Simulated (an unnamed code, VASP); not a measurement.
What r²SCAN cost for C19

The system is a slab of composition C19. A relaxation of the atoms at the r²SCAN level (19 atoms, 2×2×1 k mesh) finished in 4.1 min in the unnamed code, on 4 threads of an AMD EPYC 9R45 (Zen 5).

Starting cell: 19 atoms, edges of 7.398, 7.398 and 11.000 Å, angles of 90°, 90° and 120°. Relaxation of the atoms, run with the unnamed code. Settings: plane waves to 500 eV with PAW; a 2×2×1 k mesh; spin-polarised. r²SCAN took 4.1 min on 4 threads of an AMD EPYC 9R45 (Zen 5). Result: no gap, net moment 1.00 μB.

Another structure of this composition, at the start: 19 atoms, edges of 7.398, 7.398 and 12.000 Å, angles of 90°, 90° and 120°. Relaxation of the atoms, computed with VASP 6.6.1. Further output: populations. Settings: plane waves to 520 eV with PAW (C); a 2×2×1 k mesh; spin-polarised; PBE-D3(BJ). Result: no gap, net moment 0.50 μB.

The r²SCAN run was launched with:
    dft run input.yaml --threads 4 --pin off --max-ram 10240MiB --backend cpu --events-out ev --progress --plain --runs-dir out

Each time is the wall time of a single run on a shared host, where other jobs can slow it. The times of the unnamed code are those of a development build of December 2026. The 2×2×1 mesh is coarse, and a denser one would cost more. Some runs may not have reached the lowest state. Results belong to these settings; their convergence is not shown here.
